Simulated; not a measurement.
# The cost of calculations on CH4GeO

CH4GeO (SMILES [CH3][Ge][OH]) has 7 atoms, and is taken here as neutral and with spin multiplicity 3, which need not be its ground state. A run at the PBE0/def2-TZVPD level (167 basis functions) needed 8.7 s, on 1 thread of an AMD EPYC 7R43 (Zen 3). Every run below took under ten seconds.

Neighbour distances: Ge–O 1.82 Å, Ge–C 2.01 Å, O–H 0.97 Å, C–H 1.10 Å. Single point, computed with an electronic-structure code. Settings: def2-TZVPD (167 functions); unrestricted. PBE0 took 8.7 s on 1 thread of an AMD EPYC 7R43 (Zen 3). Result: energy −2192.32093 hartree.

Another geometry was used too. Neighbour distances: Ge–O 1.77 Å, Ge–C 2.06 Å, O–H 0.96 Å, C–H 1.09 Å. Single point, computed with an electronic-structure code. Settings: def2-SVP (80 functions); unrestricted; no search from other starts. r²SCAN-D4 took 3.3 s on 1 thread of an AMD EPYC 7R43 (Zen 3). Result: energy −2192.23665 hartree.

The PBE0/def2-TZVPD run was launched with `dft run input.yaml --threads 1 --pin off --max-ram 2610MiB --events-out events.jsonl --progress --plain --runs-dir runs`.

Times are wall-clock times, each measured once on a host shared with other jobs, which makes it rough. The times of the program are those of a development build of December 2026. Unless noted, its times include a search for a lower state from other starts. The results hold for the settings shown, and need not be converged.
